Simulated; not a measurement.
# Mg4: results and run times by method

Mg4 has 4 atoms, and is taken here as neutral and with spin multiplicity 3, which need not be its ground state. A run at the PBE0/def2-TZVP level (128 basis functions) took 3.6 s, on 4 threads of an Arm Neoverse V1. Every run below took under ten seconds.

Neighbour distances: Mg–Mg 3.02 Å. Single points, computed with an electronic-structure code. Settings: def2-TZVP (128 functions); unrestricted; no search from other starts. Each one ran with 4 threads of an Arm Neoverse V1.

| Method | Energy (hartree) | Wall time | Notes |
| --- | --- | --- | --- |
| PBE | −799.77798 | 2.0 s | started from an earlier run |
| r²SCAN | −800.15199 | 5.5 s | started from an earlier run |
| PBE0 | −799.84537 | 3.6 s |  |

No ratio to PBE is drawn for r²SCAN or PBE0, because of different settings or a start from an earlier run.

The PBE0 run was launched with `dft run in.yaml --threads 4 --pin off --events-out ev --progress --plain --max-ram 3916MiB`.

Times are wall-clock times, each measured once on a host shared with other jobs, which makes it rough. The times of the program are those of a development build of December 2026. The results hold for the settings shown, and need not be converged.
